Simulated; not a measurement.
# What PBE and CCSD(T) cost for CH2NS

CH2NS has 5 atoms, and is taken here with a charge of +1 and with spin multiplicity 1. A run at the CCSD(T)/def2-TZVPP level (132 basis functions) took 7.0 s, on 2 threads of an Arm Neoverse V1. Every run below took under ten seconds.

Neighbour distances: C–S 1.65 Å, C–N 1.14 Å, S–H 1.36 Å, N–H 1.01 Å. Single points, run with an electronic-structure code. Settings: def2-TZVPP (132 functions). Each run used 2 threads of an Arm Neoverse V1.

| Method | Energy (hartree) | Correlation energy (hartree) | HOMO–LUMO gap (eV) | Wall time | Notes |
| --- | --- | --- | --- | --- | --- |
| PBE-D4 | −491.69887 | – | – | 0.95 s |  |
| r²SCAN-D4 | −491.89472 | – | – | 2.0 s |  |
| B3LYP-D4 | −491.99767 | – | – | 1.3 s |  |
| PBE0-D4 | −491.72655 | – | 6.92 | 1.1 s |  |
| ωB97M-V | −491.92174 | – | – | 3.6 s |  |
| CCSD(T) | −491.31370 | −0.55385 | – | 7.0 s | 7 frozen orbitals |

On like hardware and at like settings, ωB97M-V took about 1.8 times as long as r²SCAN-D4, and CCSD(T) about 3.5 times.

The CCSD(T) run was launched with `dft run in.yaml --threads 2 --pin off --events-out ev --progress --plain --max-ram 4352MiB`.

Times are wall-clock times, each measured once on a host shared with other jobs, which makes it rough. The times of the program are those of a development build of December 2026. Unless noted, its times include a search for a lower state from other starts. Results belong to these settings; their convergence is not shown here.
